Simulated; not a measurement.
# The cost of calculations on C5H7Cl2F

C5H7Cl2F (SMILES CC(CF)=C(Cl)CCl) has 15 atoms, and is taken here as neutral and with spin multiplicity 1. A run at the r²SCAN-D4/def2-SVP level (155 basis functions) needed 2.9 s, on 4 threads of an Arm Neoverse V1.

Neighbour distances: C–Cl 1.74 to 1.80 Å, C–F 1.37 Å, C–C 1.33 to 1.51 Å, C–H 1.08 to 1.10 Å. Single points, computed with an electronic-structure code. Hardware for each run: 4 threads of an Arm Neoverse V1.

| Method | Basis | Energy (hartree) | Wall time | Notes |
| --- | --- | --- | --- | --- |
| r²SCAN-D4 | def2-SVP (155 functions) | −1214.23776 | 2.9 s | no search from other starts |
| HF | STO-3G (55 functions) | −1198.26818 | 0.36 s |  |

No cost ratio is given, since the runs differ in settings.

The r²SCAN-D4/def2-SVP run was launched with `dft run input.yaml --threads 4 --pin off --max-ram 7830MiB --events-out events.jsonl --progress --plain --runs-dir runs`.

Each time is the wall time of a single run on a shared host, where other jobs can slow it. The program was a development build of December 2026, and later builds may differ in speed. Unless noted, its times include a search for a lower state from other starts. The results hold for the settings shown, and need not be converged.
